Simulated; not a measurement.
# The cost of calculations on C5H5FO

C5H5FO (SMILES FC1=CCOC=C1) has 12 atoms, and is taken here as neutral and with spin multiplicity 1. A run at the r²SCAN-D4/def2-SVP level (123 basis functions) took 2.0 s, on 2 threads of an Intel Xeon at 2.7 GHz. Every run below took under ten seconds.

Neighbour distances: C–F 1.35 Å, C–O 1.34 to 1.43 Å, C–C 1.33 to 1.50 Å, C–H 1.07 to 1.10 Å. Single points, run with an electronic-structure code. Each run used 2 threads of an Intel Xeon at 2.7 GHz.
- r²SCAN-D4 (def2-SVP, 123 functions; no search from other starts): 2.0 s; energy −368.08092 hartree
- HF (STO-3G, 40 functions): 0.28 s; energy −361.75708 hartree

No cost ratio is given, since the runs differ in settings.

The r²SCAN-D4/def2-SVP run was launched with `dft run input.yaml --threads 2 --pin off --max-ram 4350MiB --events-out events.jsonl --progress --plain --runs-dir runs`.

Each time is the wall time of a single run on a host shared with other jobs, which makes it rough. The program was a development build of December 2026, and later builds may differ in speed. Unless noted, its times include a search for a lower state from other starts. Results belong to these settings; their convergence is not shown here.
